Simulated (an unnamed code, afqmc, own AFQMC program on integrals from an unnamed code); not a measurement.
The cost of calculations on Si2NH4Cl

Si2NH4Cl has 8 atoms, and is taken here as neutral and with spin multiplicity 1.

Neighbour distances: Si–Cl 2.07 Å, Si–N 1.73 to 1.75 Å, Si–H 1.49 to 1.55 Å, N–H 1.02 Å. Single points, computed with the unnamed code.

Method   Basis                       Energy (hartree)  Correlation energy (hartree)  Wall time  Hardware                                           Notes
PBE      def2-TZVP (166 functions)   −1095.89658       –                             6.0 s      1 thread, AMD EPYC 7R13 (Zen 3)                    unrestricted
r²SCAN   def2-TZVP (166 functions)   −1096.33815       –                             14 s       1 thread, AMD EPYC 7R13 (Zen 3)                    unrestricted
HF       def2-TZVP (166 functions)   −1094.26592       –                             8.5 s      1 × NVIDIA H100 + 1 thread, AMD EPYC 7R13 (Zen 3)  unrestricted
B3LYP    def2-TZVP (166 functions)   −1096.51547       –                             9.0 s      1 thread, AMD EPYC 7R13 (Zen 3)                    unrestricted
PBE0     def2-TZVP (166 functions)   −1095.99267       –                             10 s       1 thread, AMD EPYC 7R13 (Zen 3)                    unrestricted
ωB97M-V  def2-TZVP (166 functions)   −1096.37324       –                             25 s       1 thread, AMD EPYC 7R13 (Zen 3)                    unrestricted
B2PLYP   def2-TZVP (166 functions)   −1096.03817       –                             21 s       1 thread, AMD EPYC 7R13 (Zen 3)                    16 frozen orbitals; unrestricted
CCSD(T)  def2-TZVPP (213 functions)  −1094.97103       −0.70346                      12 s       1 × NVIDIA H100 + 1 thread, AMD EPYC 7R13 (Zen 3)  16 frozen orbitals
CCSD(T)  def2-QZVPP (387 functions)  −1095.05357       −0.75251                      23 s       1 × NVIDIA H100 + 1 thread, AMD EPYC 7R13 (Zen 3)  16 frozen orbitals

No ratio to PBE/def2-TZVP is drawn for the higher levels, because of different hardware or settings or searches for a lower state.

The geometry is the same as above. Single point, run with afqmc (an in-house AFQMC program). Settings: def2-TZVP (166 functions); unrestricted; 24 correlated electrons; integrals made beforehand; AFQMC/CISD (phaseless, with the CISD trial state; statistical error 0.41 millihartree) on one NVIDIA H100 GPU and 2 threads of an AMD EPYC 7R13 (Zen 3). Result: energy −1094.95535 hartree.

The AFQMC/CISD/def2-TZVP run was launched with:
    afqmc ham --method phaseless --trial cisd --walkers 900 --populations 20 --least-time 60 --time-step 0.005 --steps-per-block 50 --equilibration-blocks 28 --max-blocks 4000 --target-error 0.0003 --factor-cut 1e-05 --start spin_pure --seed 5158 --release-times 0.21,0.42,0.63,0.9 --release-step 0.03 --release-every 5 --taylor-order 6

Times are wall-clock times, each measured once on a shared host, where other jobs can slow it. Other jobs may have used the GPU too. The times of the unnamed code are those of a development build of December 2026. Unless noted, its times include a search for a lower state from other starts. The results hold for the settings shown, and need not be converged.
